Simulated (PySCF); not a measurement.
# How long does PBE0 take for C5H8O?

C5H8O (SMILES O=CC1CCC1) has 14 atoms, and is taken here as neutral and with spin multiplicity 1. A TDDFT calculation at the PBE0/def2-SVPD level (187 basis functions) finished in 20 s in PySCF, on 1 thread of an Arm Neoverse V1. Every run below took under a minute.

Neighbour distances: C–O 1.20 Å, C–C 1.49 to 1.55 Å, C–H 1.09 to 1.11 Å. TDDFT calculations with polarisability, computed with PySCF 2.14.0 (with in-house routines). Settings: density fitting. Hardware for each run: 1 thread of an Arm Neoverse V1.
- B3LYP (pcSseg-1, 142 functions; 6 singlets and 2 triplets; continuum solvent, water): 15 s; lowest singlet excitation 4.39 eV, HOMO–LUMO gap 6.23 eV
- PBE0 (def2-SVPD, 187 functions; 6 singlets and 2 triplets): 20 s; lowest singlet excitation 4.27 eV, HOMO–LUMO gap 6.59 eV

No cost ratio is given, since the runs differ in settings.

Times are wall-clock times, each measured once on a shared host, where other jobs can slow it. The results hold for the settings shown, and need not be converged.
